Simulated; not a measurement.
What PBE and CCSD(T) cost for SiH3TeO

SiH3TeO has 6 atoms, and is taken here with a charge of −1 and with spin multiplicity 1. A run at the CCSD(T)/def2-TZVPPD level (198 basis functions) finished in 2.6 min, on 2 threads of an Arm Neoverse V1. Every run below took under five minutes.

Neighbour distances: Si–Te 2.45 Å, Te–O 1.83 Å, Te–H 1.70 to 1.76 Å, Si–H 1.54 Å. Single points, computed with an electronic-structure code. Settings: def2-TZVPPD (198 functions); core potential. Each run used 2 threads of an Arm Neoverse V1.

Method     Energy (hartree)  Correlation energy (hartree)  HOMO–LUMO gap (eV)  Wall time  Notes
PBE-D4     −634.27038        –                             –                   3.2 s
r²SCAN-D4  −634.52959        –                             –                   7.5 s
B3LYP-D4   −634.60676        –                             –                   4.4 s
PBE0-D4    −634.29478        –                             2.96                4.7 s
ωB97M-V    −634.39353        –                             –                   17 s
CCSD(T)    −633.32877        −0.91374                      –                   2.6 min    10 frozen orbitals

At the same numerical settings on the same kind of machine, r²SCAN-D4 took about 2.4 times as long as PBE-D4, ωB97M-V about 5.4 times and CCSD(T) about 49 times.

The CCSD(T) run was launched with:
    dft run in.yaml --threads 2 --pin off --events-out ev --progress --plain --max-ram 4352MiB

Times are wall-clock times, each measured once on a shared host, where other jobs can slow it. The program was a development build of December 2026, and later builds may differ in speed. Unless noted, its times include a search for a lower state from other starts. Results belong to these settings; their convergence is not shown here.
